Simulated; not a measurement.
# Timings for CH8BFSi2: PBE, CCSD(T) and more

CH8BFSi2 (SMILES F[SiH2]BC[SiH3]) has 13 atoms, and is taken here as neutral and with spin multiplicity 1. A run at the CCSD(T)/def2-TZVPP level (289 basis functions) needed 3.9 min, on 4 threads of an Arm Neoverse V1. Every run below took under five minutes.

Neighbour distances include: Si–F 1.61 Å, Si–C 1.90 Å, B–Si 2.01 Å, B–C 1.53 Å. Single points, run with an electronic-structure code. Each run used 4 threads of an Arm Neoverse V1.

| Method | Basis | Energy (hartree) | Correlation energy (hartree) | HOMO–LUMO gap (eV) | Dipole (D) | Wall time | Notes |
| --- | --- | --- | --- | --- | --- | --- | --- |
| PBE-D4 | def2-TZVPP (289 functions) | −746.21853 | – | 3.73 | 2.61 | 3.3 s | also forces |
| r²SCAN-D4 | def2-TZVPP (289 functions) | −746.58281 | – | 4.27 | 2.60 | 6.5 s | also forces |
| PBE0-D4 | def2-TZVPP (289 functions) | −746.29670 | – | 5.91 | – | 3.9 s |  |
| ωB97M-V | def2-TZVPP (289 functions) | −746.60184 | – | 10.01 | 2.57 | 15 s | also forces |
| ωB97X-V | def2-TZVPP (289 functions) | −746.58167 | – | 10.44 | – | 11 s |  |
| B2PLYP | def2-TZVPP (289 functions) | −746.35653 | – | – | – | 7.5 s | 13 frozen orbitals |
| MP2 | def2-QZVPP (551 functions) | −745.51261 | −0.83506 | – | – | 31 s | 13 frozen orbitals |
| CCSD(T) | def2-TZVPP (289 functions) | −745.51657 | −0.86527 | – | – | 3.9 min | 13 frozen orbitals |

On like hardware and at like settings, r²SCAN-D4/def2-TZVPP took about 2.0 times as long as PBE-D4/def2-TZVPP, and ωB97M-V/def2-TZVPP about 4.6 times. No ratio to PBE-D4/def2-TZVPP is drawn for the other higher levels, since the runs differ in settings.

The CCSD(T)/def2-TZVPP run was launched with `dft run in.yaml --threads 4 --pin off --events-out ev --progress --plain --max-ram 10444MiB`.

Times are wall-clock times, each measured once on a shared host, where other jobs can slow it. The program was a development build of December 2026, and later builds may differ in speed. Unless noted, its times include a search for a lower state from other starts. The results hold for the settings shown, and need not be converged.
